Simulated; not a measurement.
The cost of calculations on TaO2F2

TaO2F2 has 5 atoms, and is taken here with a charge of −1 and with spin multiplicity 3, which need not be its ground state. A run at the PBE0-D4/def2-TZVPD level (203 basis functions) finished in 3.5 s, on 4 threads of an AMD EPYC 9B45 (Zen 5). Every run below took under ten seconds.

Neighbour distances: Ta–F 1.97 Å, Ta–O 1.79 Å. Single points, computed with an electronic-structure code. Settings: def2-TZVPD (203 functions); unrestricted; no search from other starts; core potential. Hardware for each run: 4 threads of an AMD EPYC 9B45 (Zen 5).

Method     Energy (hartree)  Wall time  Notes
PBE-D4     −407.21261        1.8 s      started from an earlier run
r²SCAN-D4  −407.38044        6.5 s      started from an earlier run
PBE0-D4    −407.12795        3.5 s

No ratio to PBE-D4 is drawn for r²SCAN-D4 or PBE0-D4, because of different settings or a start from an earlier run. The highest filled level lies above zero in at least one run, where the extra charge is then held only by the finite basis.

The PBE0-D4 run was launched with:
    dft run in.yaml --threads 4 --pin off --events-out ev --progress --plain --max-ram 3916MiB

Each time is the wall time of a single run on a host shared with other jobs, which makes it rough. The times of the program are those of a development build of December 2026. The results hold for the settings shown, and need not be converged.
